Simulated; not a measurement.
# What PBE and HSE06 cost for CuInSeS

The system is a crystal of composition CuInSeS. A run at the HSE06 level (8 atoms, 6×6×6 k mesh) took 47 min, on 4 threads of an Intel Xeon at 2.5 GHz (Skylake/Cascade Lake).

Starting cell: 8 atoms, space group Cc, edges of 5.667, 5.667 and 6.959 Å, angles of 114°, 114° and 90°, 22.84 Å³ per atom. Relaxations of cell and atoms, run with an electronic-structure code. Settings: a 4×4×4 k mesh; no spin polarisation. Each one ran with 4 threads of an AMD EPYC 9R45 (Zen 5).

| Method | Basis | Relaxed volume (Å³/atom) | Gap (eV) | Wall time |
| --- | --- | --- | --- | --- |
| PBE | PAW, 420 eV | 23.56 | none | 13 s |
| PBEsol | PAW, 420 eV | 22.34 | 0.05 | 13 s |
| r²SCAN | PAW, 500 eV | 22.86 | 0.25 | 32 s |

No ratio to PBE is drawn for r²SCAN, since the runs differ in settings.

Another cell: 8 atoms, space group Cc, edges of 5.621, 5.621 and 6.912 Å, angles of 114°, 114° and 90°, 22.33 Å³ per atom. Single points with forces, stress and bands on a path, run with an electronic-structure code. Settings: plane waves to 420 eV with PAW; no spin polarisation.

| Method | k mesh | Gap (eV) | Pressure (GPa) | Largest force (eV/Å) | Wall time | Hardware |
| --- | --- | --- | --- | --- | --- | --- |
| PBEsol | 8×8×8 | 0.05 | 0.0 | 0.001 | 16 s | 4 threads, AMD EPYC 9R45 (Zen 5) |
| HSE06 | 6×6×6 | 0.98 | 1.9 | 0.572 | 47 min | 4 threads, Intel Xeon at 2.5 GHz (Skylake/Cascade Lake) |

No ratio is drawn from the two times, since the runs differ in hardware and settings.

The HSE06 run was launched with `dft run input.yaml --threads 4 --pin off --max-ram 10240MiB --backend cpu --events-out ev --progress --plain --runs-dir out`.

Each time is the wall time of a single run on a host shared with other jobs, which makes it rough. The times of the program are those of a development build of December 2026. Gaps are read on the k mesh, which can miss the band edges. The results hold for the settings shown, and need not be converged.
